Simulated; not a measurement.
# How long does CCSD(T) take for CH7GaO2SSi?

CH7GaO2SSi (SMILES C[O][Ga]([SH])[O][SiH3]) has 13 atoms, and is taken here as neutral and with spin multiplicity 1. A run at the CCSD(T)/def2-TZVPP level (323 basis functions) needed 11 s, on one NVIDIA H100 GPU and 2 threads of an AMD EPYC 7R13 (Zen 3). Every run below took under a minute.

Neighbour distances include: Ga–S 2.17 Å, Ga–O 1.77 Å, Si–O 1.63 Å, C–O 1.41 Å. Single points, computed with an electronic-structure code. Hardware for each run: one NVIDIA H100 GPU and 2 threads of an AMD EPYC 7R13 (Zen 3).

| Method | Basis | Energy (hartree) | Correlation energy (hartree) | HOMO–LUMO gap (eV) | Dipole (D) | Wall time | Notes |
| --- | --- | --- | --- | --- | --- | --- | --- |
| PBE-D4 | def2-TZVPP (323 functions) | −2804.70512 | – | 4.54 | 1.16 | 3.8 s | also forces |
| r²SCAN-D4 | def2-TZVPP (323 functions) | −2805.37462 | – | 5.17 | 1.20 | 4.0 s | also forces |
| PBE0-D4 | def2-TZVPP (323 functions) | −2804.81362 | – | 6.85 | – | 3.8 s |  |
| ωB97M-V | def2-TZVPP (323 functions) | −2805.31370 | – | 10.87 | 1.13 | 7.0 s | also forces |
| ωB97X-V | def2-TZVPP (323 functions) | −2805.18961 | – | 11.27 | – | 6.5 s |  |
| B2PLYP | def2-TZVPP (323 functions) | −2804.78982 | – | – | – | 5.0 s | 22 frozen orbitals |
| MP2 | def2-QZVPP (610 functions) | −2803.18992 | −1.49167 | – | – | 9.5 s | 22 frozen orbitals |
| CCSD(T) | def2-TZVPP (323 functions) | −2802.88998 | −1.26219 | – | – | 11 s | 22 frozen orbitals |

No ratio to PBE-D4/def2-TZVPP is drawn for the higher levels, because of different settings or a GPU on a shared host.

The CCSD(T)/def2-TZVPP run was launched with `dft run in.yaml --threads 2 --pin off --events-out ev --progress --plain --max-ram 22528MiB --backend cuda --devices 0, --max-vram 18GiB`.

Each time is the wall time of a single run on a host shared with other jobs, which makes it rough. Other jobs may have used the GPU too. The times of the program are those of a development build of December 2026. Unless noted, its times include a search for a lower state from other starts. The results hold for the settings shown, and need not be converged.
